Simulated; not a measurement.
# The cost of calculations on AuSi2NH8O

AuSi2NH8O (SMILES [OH2+][Au-][N]([SiH3])[SiH3]) has 13 atoms, and is taken here as neutral and with spin multiplicity 1. A run at the CCSD(T)/def2-TZVPP level (314 basis functions) needed 12 s, on one NVIDIA H100 GPU and 2 threads of an AMD EPYC 7R13 (Zen 3). Every run below took under a minute.

Neighbour distances include: Au–O 2.14 Å, Au–N 1.97 Å, Si–N 1.71 Å, Si–H 1.49 Å. Single points, run with an electronic-structure code. Settings: core potential. Each one ran with one NVIDIA H100 GPU and 2 threads of an AMD EPYC 7R13 (Zen 3).

| Method | Basis | Energy (hartree) | Correlation energy (hartree) | HOMO–LUMO gap (eV) | Dipole (D) | Wall time | Notes |
| --- | --- | --- | --- | --- | --- | --- | --- |
| LDA | def2-TZVPP (314 functions) | −846.08267 | – | 2.75 | – | 2.7 s |  |
| BLYP-D4 | def2-TZVPP (314 functions) | −849.59483 | – | 2.66 | – | 3.9 s |  |
| B97M-V | def2-TZVPP (314 functions) | −849.44204 | – | 3.30 | – | 6.0 s |  |
| r²SCAN-D4 | def2-TZVPP (314 functions) | −849.57676 | – | 3.45 | 7.19 | 6.5 s | also forces |
| CAM-B3LYP-D4 | def2-TZVPP (314 functions) | −849.56398 | – | 7.01 | – | 6.0 s |  |
| HSE06-D4 | def2-TZVPP (314 functions) | −849.22211 | – | 4.11 | – | 4.1 s |  |
| PBE0-D4 | def2-TZVPP (314 functions) | −849.24328 | – | 4.87 | – | 4.0 s |  |
| PBE-QIDH | def2-TZVPP (314 functions) | −848.93374 | – | – | – | 6.0 s | 12 frozen orbitals |
| MP2 | def2-QZVPP (582 functions) | −848.27768 | −1.49911 | – | – | 7.0 s | 12 frozen orbitals |
| RPA@PBE | def2-TZVPP (314 functions) | −848.72810 | −2.05963 | – | – | 4.3 s | 12 frozen orbitals |
| CCSD(T) | def2-TZVPP (314 functions) | −848.16585 | −1.41360 | – | – | 12 s | 12 frozen orbitals |

No ratio to LDA/def2-TZVPP is drawn for the higher levels, because of different settings or a GPU on a shared host. A busy host probably lengthened the run of HSE06-D4/def2-TZVPP.

The CCSD(T)/def2-TZVPP run was launched with `dft run in.yaml --threads 2 --pin off --events-out ev --progress --plain --max-ram 22528MiB --backend cuda --devices 0, --max-vram 18GiB`.

Times are wall-clock times, each measured once on a host shared with other jobs, which makes it rough. Other jobs may have used the GPU too. The times of the program are those of a development build of December 2026. Unless noted, its times include a search for a lower state from other starts. The results hold for the settings shown, and need not be converged.
